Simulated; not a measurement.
# C4H11NSi at 2 levels of theory: results, times and hardware

C4H11NSi (SMILES C=CC(N)[SiH2]C) has 17 atoms, and is taken here as neutral and with spin multiplicity 1. A run at the r²SCAN-D4/def2-SVP level (143 basis functions) finished in 1.6 s, on 2 threads of an Intel Xeon 6975P-C (Granite Rapids). Every run below took under ten seconds.

Neighbour distances include: Si–C 1.90 to 1.93 Å, C–N 1.46 Å, C–C 1.32 to 1.49 Å, Si–H 1.46 to 1.47 Å. Single points, run with an electronic-structure code. Hardware for each run: 2 threads of an Intel Xeon 6975P-C (Granite Rapids).

| Method | Basis | Energy (hartree) | HOMO–LUMO gap (eV) | Wall time | Notes |
| --- | --- | --- | --- | --- | --- |
| r²SCAN-D4 | def2-SVP (143 functions) | −502.85617 | 5.17 | 1.6 s | no search from other starts |
| HF | STO-3G (45 functions) | −495.33902 | – | 0.20 s |  |

No ratio is drawn from the two times, since the runs differ in settings.

The r²SCAN-D4/def2-SVP run was launched with `dft run input.yaml --threads 2 --pin off --max-ram 5220MiB --events-out events.jsonl --progress --plain --runs-dir runs`.

Each time is the wall time of a single run on a host shared with other jobs, which makes it rough. The program was a development build of December 2026, and later builds may differ in speed. Unless noted, its times include a search for a lower state from other starts. The results hold for the settings shown, and need not be converged.
